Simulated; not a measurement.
# How long does CCSD(T) take for CH3NO4Zr?

CH3NO4Zr (SMILES O=C=[N][Zr]([OH])([OH])[OH]) has 10 atoms, and is taken here as neutral and with spin multiplicity 1. A run at the CCSD(T)/def2-SVP level (130 basis functions) finished in 9.5 s, on 4 threads of an AMD EPYC 9R45 (Zen 5). Every run below took under ten seconds.

Neighbour distances include: Zr–O 1.92 Å, Zr–N 2.07 Å, C–O 1.17 Å, C–N 1.20 Å. Single points, computed with an electronic-structure code. Settings: core potential. Each run used 4 threads of an AMD EPYC 9R45 (Zen 5).

| Method | Basis | Energy (hartree) | Correlation energy (hartree) | HOMO–LUMO gap (eV) | Dipole (D) | Wall time | Notes |
| --- | --- | --- | --- | --- | --- | --- | --- |
| LDA | def2-TZVPP (284 functions) | −440.04445 | – | 5.49 | – | 0.80 s |  |
| revPBE-D4 | def2-TZVPP (284 functions) | −443.01137 | – | 5.52 | – | 1.1 s |  |
| B97M-V | def2-TZVPP (284 functions) | −442.98298 | – | 6.11 | – | 4.1 s |  |
| r²SCAN-D4 | def2-TZVPP (284 functions) | −442.90763 | – | 6.04 | 4.66 | 2.3 s | also forces |
| BHLYP-D4 | def2-TZVPP (284 functions) | −442.78486 | – | 9.54 | – | 1.8 s |  |
| HSE06-D4 | def2-TZVPP (284 functions) | −442.61584 | – | 7.01 | – | 1.8 s |  |
| PBE0-D4 | def2-TZVPP (284 functions) | −442.63506 | – | 7.79 | – | 1.6 s |  |
| B2PLYP | def2-TZVPP (284 functions) | −442.73471 | – | – | – | 3.1 s | 6 frozen orbitals |
| MP2 | def2-TZVPP (284 functions) | −442.14908 | −1.63483 | – | – | 2.0 s | 6 frozen orbitals |
| RPA@PBE | def2-TZVPP (284 functions) | −442.85036 | −2.44307 | – | – | 3.8 s | 6 frozen orbitals |
| CCSD(T) | def2-SVP (130 functions) | −441.33072 | −1.31400 | – | – | 9.5 s | 6 frozen orbitals |

At the same numerical settings on the same kind of machine, B2PLYP/def2-TZVPP took about 2.7 times as long as revPBE-D4/def2-TZVPP, MP2/def2-TZVPP about 1.8 times and RPA@PBE/def2-TZVPP about 3.3 times. No ratio to revPBE-D4/def2-TZVPP is drawn for r²SCAN-D4/def2-TZVPP or CCSD(T)/def2-SVP, since the runs differ in settings.

The CCSD(T)/def2-SVP run was launched with `dft run in.yaml --threads 4 --pin off --events-out ev --progress --plain --max-ram 11315MiB`.

Times are wall-clock times, each measured once on a host shared with other jobs, which makes it rough. The times of the program are those of a development build of December 2026. Unless noted, its times include a search for a lower state from other starts. Results belong to these settings; their convergence is not shown here.
